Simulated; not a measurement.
# Timings for C2H6N2O2: PBE, PBE0 and more

C2H6N2O2 (SMILES COC.[N-]=[N+]=O) has 12 atoms, and is taken here as neutral and with spin multiplicity 1. A run at the PBE0-D4/def2-SVP level (114 basis functions) needed 0.87 s, on 4 threads of an Arm Neoverse V2. Every run below took under ten seconds.

Neighbour distances: N–O 1.17 Å, C–O 1.40 Å, N–N 1.12 Å, C–H 1.09 to 1.10 Å. No bond of normal length joins C2H6O and N2O, which come within 2.85 Å. Single points, computed with an electronic-structure code. Each run used 4 threads of an Arm Neoverse V2.

| Method | Basis | Energy (hartree) | Wall time | Notes |
| --- | --- | --- | --- | --- |
| LDA | def2-TZVPP | −337.14439 | 1.0 s |  |
| PBE-D4 | def2-TZVPP | −339.46801 | 2.2 s |  |
| r²SCAN-D4 | def2-TZVPP | −339.66077 | 3.5 s |  |
| B3LYP-D4 | def2-TZVPP | −339.85224 | 2.2 s |  |
| PBE0-D4 | def2-SVP (114 functions) | −339.06252 | 0.87 s |  |
| ωB97M-V | def2-TZVPP | −339.71032 | 6.7 s |  |
| B2PLYP | def2-TZVPP | −339.58996 | 4.8 s | 6 frozen orbitals |

At the same numerical settings on the same kind of machine, r²SCAN-D4/def2-TZVPP took about 1.5 times as long as PBE-D4/def2-TZVPP, ωB97M-V/def2-TZVPP about 3.0 times and B2PLYP/def2-TZVPP about 2.2 times. No ratio to PBE-D4/def2-TZVPP is drawn for PBE0-D4/def2-SVP, since the runs differ in settings.

The PBE0-D4/def2-SVP run was launched with `dft run input.yaml --threads 4 --pin off --max-ram 10240MiB --backend cpu --events-out ev --progress --plain --runs-dir out`.

Each time is the wall time of a single run on a host shared with other jobs, which makes it rough. The program was a development build of December 2026, and later builds may differ in speed. Unless noted, its times include a search for a lower state from other starts. The results hold for the settings shown, and need not be converged.
